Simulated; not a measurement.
# How long does CCSDT(Q) take for WCl?

WCl has 2 atoms, and is taken here with a charge of +1 and with spin multiplicity 3, which need not be its ground state. A run at the CCSDT(Q)/def2-TZVPP level (98 basis functions) took 73 s, on one NVIDIA H100 GPU and 2 threads of an AMD EPYC 7R13 (Zen 3). Every run below took under five minutes.

Neighbour distances: W–Cl 1.91 Å. The geometry need not be a minimum. Single points, computed with an electronic-structure code. Settings: def2-TZVPP (98 functions); core potential.

| Method | Energy (hartree) | Correlation energy (hartree) | Wall time | Hardware | Notes |
| --- | --- | --- | --- | --- | --- |
| PBE | −526.72916 | – | 3.9 s | 1 × NVIDIA H100 + 2 threads, AMD EPYC 7R13 (Zen 3) | unrestricted |
| r²SCAN | −526.88964 | – | 7.5 s | 1 × NVIDIA H100 + 2 threads, AMD EPYC 7R13 (Zen 3) | unrestricted |
| HF | −525.55970 | – | 21 s | 1 thread, AMD EPYC 7R13 (Zen 3) | unrestricted |
| HSE06 | −526.71148 | – | 4.5 s | 1 × NVIDIA H100 + 2 threads, AMD EPYC 7R13 (Zen 3) | unrestricted |
| PBE0 | −526.71948 | – | 3.6 s | 1 × NVIDIA H100 + 2 threads, AMD EPYC 7R13 (Zen 3) | unrestricted |
| ωB97M-V | −526.76888 | – | 4.1 s | 1 × NVIDIA H100 + 2 threads, AMD EPYC 7R13 (Zen 3) | unrestricted |
| B2PLYP | −526.55176 | – | 9.0 s | 1 × NVIDIA H100 + 2 threads, AMD EPYC 7R13 (Zen 3) | 9 frozen orbitals; unrestricted |
| RPA@PBE | −526.04580 | −0.52570 | 5.5 s | 1 × NVIDIA H100 + 2 threads, AMD EPYC 7R13 (Zen 3) | 9 frozen orbitals; unrestricted |
| SC-NEVPT2(4,4) | −525.85007 | – | 5.0 s | 1 × NVIDIA H100 + 2 threads, AMD EPYC 7R13 (Zen 3) | frozen core; restricted open-shell |
| CCSD(T) | −525.89216 | −0.35446 | 20 s | 1 × NVIDIA H100 + 2 threads, AMD EPYC 7R13 (Zen 3) | 9 frozen orbitals; restricted open-shell |
| CCSDT(Q) | −525.89417 | −0.35646 | 73 s | 1 × NVIDIA H100 + 2 threads, AMD EPYC 7R13 (Zen 3) | 9 frozen orbitals; restricted open-shell |

No ratio to PBE is drawn for the higher levels, because of different settings or searches for a lower state. ⟨S²⟩ of the unrestricted determinant reaches 2.97, against 2.00 for a pure spin state. CCSDT(Q) lies 2.01 millihartree below CCSD(T).

Another geometry was used too. Neighbour distances: W–Cl 2.23 Å. Single points, computed with an electronic-structure code. Settings: unrestricted; core potential.

| Method | Basis | Energy (hartree) | Correlation energy (hartree) | Wall time | Hardware | Notes |
| --- | --- | --- | --- | --- | --- | --- |
| PBE | def2-TZVPP (98 functions) | −526.76102 | – | 34 s | 1 × NVIDIA H100 + 2 threads, AMD EPYC 7R13 (Zen 3) |  |
| MP2 | def2-QZVPP (151 functions) | −525.92893 | −0.30390 | 56 s | 1 thread, Intel Xeon 6975P-C (Granite Rapids) | 9 frozen orbitals |

No cost ratio is given, since the runs differ in hardware and settings. ⟨S²⟩ of the unrestricted determinant reaches 2.99, against 2.00 for a pure spin state.

The CCSDT(Q)/def2-TZVPP run was launched with `dft run in.yaml --threads 2 --pin off --events-out ev --progress --plain --max-ram 16896MiB --backend cuda --devices 0, --max-vram 18GiB`.

Each time is the wall time of a single run on a host shared with other jobs, which makes it rough. Other jobs may have used the GPU too. The times of the program are those of a development build of December 2026. Unless noted, its times include a search for a lower state from other starts. The results hold for the settings shown, and need not be converged.
